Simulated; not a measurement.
Timings for C2H3GaMg: HF and r²SCAN

C2H3GaMg has 7 atoms, and is taken here as neutral and with spin multiplicity 1. A run at the r²SCAN-D4/def2-SVP level (93 basis functions) took 3.6 s, on 2 threads of an Intel Xeon at 2.5 GHz (Skylake/Cascade Lake). Every run below took under ten seconds.

Neighbour distances: Mg–Ga 2.59 Å, C–C 1.21 Å, C–H 1.06 Å. No bond of normal length joins C2H2, MgGa and H, which come within 2.10 Å. Single points, run with an electronic-structure code. Hardware for each run: 2 threads of an Intel Xeon at 2.5 GHz (Skylake/Cascade Lake).

Method     Basis                    Energy (hartree)  HOMO–LUMO gap (eV)  Wall time  Notes
r²SCAN-D4  def2-SVP (93 functions)  −2202.33869       2.09                3.6 s      no search from other starts
HF         STO-3G (40 functions)    −2174.23012       –                   2.9 s

No ratio is drawn from the two times, since the runs differ in settings.

The r²SCAN-D4/def2-SVP run was launched with:
    dft run input.yaml --threads 2 --pin off --max-ram 4350MiB --events-out events.jsonl --progress --plain --runs-dir runs

Times are wall-clock times, each measured once on a shared host, where other jobs can slow it. The times of the program are those of a development build of December 2026. Unless noted, its times include a search for a lower state from other starts. The results hold for the settings shown, and need not be converged.
